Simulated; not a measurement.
# ScIn15P16 at 3 levels of theory: results, times and hardware

The system is a supercell of composition ScIn15P16. A run at the HSE06 level (32 atoms, 1×1×1 shifted k mesh) needed 14 s, on one NVIDIA H100 GPU and 2 threads of an AMD EPYC 7R13 (Zen 3), building on an earlier run. Every run below took under a minute.

Cell: 32 atoms, edges of 10.233 Å, angles of 109.5°, 25.78 Å³ per atom. Single points with forces, computed with an electronic-structure code. Settings: a 1×1×1 shifted k mesh; no spin polarisation. Hardware for each run: one NVIDIA H100 GPU and 2 threads of an AMD EPYC 7R13 (Zen 3).
- PBE (plane waves to 550 eV with PAW (an earlier set)): 4.7 s; gap 2.16 eV, largest force 0.011 eV/Å
- r²SCAN (plane waves to 500 eV with PAW (an earlier set)): 7.5 s; gap 2.47 eV, largest force 0.118 eV/Å
- HSE06 (plane waves to 420 eV with PAW (an earlier set); started from an earlier run; also populations and analysis of states): 14 s; largest force 0.156 eV/Å

No ratio to PBE is drawn for r²SCAN or HSE06, since the runs differ in settings. At one k point in this cell, the results of HSE06 may be off.

Times are wall-clock times, each measured once on a host shared with other jobs, which makes it rough. Other jobs may have used the GPU too. The program was a development build of December 2026, and later builds may differ in speed. Gaps lie between the cell's highest filled and lowest empty level on the k mesh. The 1×1×1 mesh is coarse, and a denser one would cost more. The results hold for the settings shown, and need not be converged.
